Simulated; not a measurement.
# How long does CCSD(T) take for SnSi2NH?

SnSi2NH has 5 atoms, and is taken here as neutral and with spin multiplicity 1. A run at the CCSD(T)/def2-TZVP level (161 basis functions) needed 21 s, on 2 threads of an Intel Xeon 6975P-C (Granite Rapids). Every run below took under a minute.

Neighbour distances: Sn–Si 2.87 Å, Sn–N 2.50 Å, Si–N 1.67 Å, Sn–H 1.80 Å. Single points, run with an electronic-structure code. Settings: core potential. Each one ran with 2 threads of an Intel Xeon 6975P-C (Granite Rapids).

| Method | Basis | Energy (hartree) | Correlation energy (hartree) | HOMO–LUMO gap (eV) | Dipole (D) | Wall time | Notes |
| --- | --- | --- | --- | --- | --- | --- | --- |
| PBE0 | def2-TZVPD (188 functions) | −848.35669 | – | 2.59 | 0.87 | 4.5 s | also forces |
| CCSD(T) | def2-TZVP (161 functions) | −847.01066 | −0.75967 | – | – | 21 s | 15 frozen orbitals |

No cost ratio is given, since the runs differ in settings.

Another geometry was used too. Neighbour distances: Sn–Si 2.68 Å, Sn–N 2.60 Å, Si–N 1.67 Å, Sn–H 1.90 Å. Single point, run with an electronic-structure code. Settings: def2-SVP (81 functions); no search from other starts; core potential. r²SCAN-D4 took 0.97 s on 2 threads of an Intel Xeon 6975P-C (Granite Rapids). Result: energy −848.37251 hartree, HOMO–LUMO gap 1.52 eV.

The CCSD(T)/def2-TZVP run was launched with `dft run input.yaml --threads 2 --pin off --max-ram 4350MiB --events-out events.jsonl --progress --plain --runs-dir runs`.

Times are wall-clock times, each measured once on a host shared with other jobs, which makes it rough. The times of the program are those of a development build of December 2026. Unless noted, its times include a search for a lower state from other starts. Results belong to these settings; their convergence is not shown here.
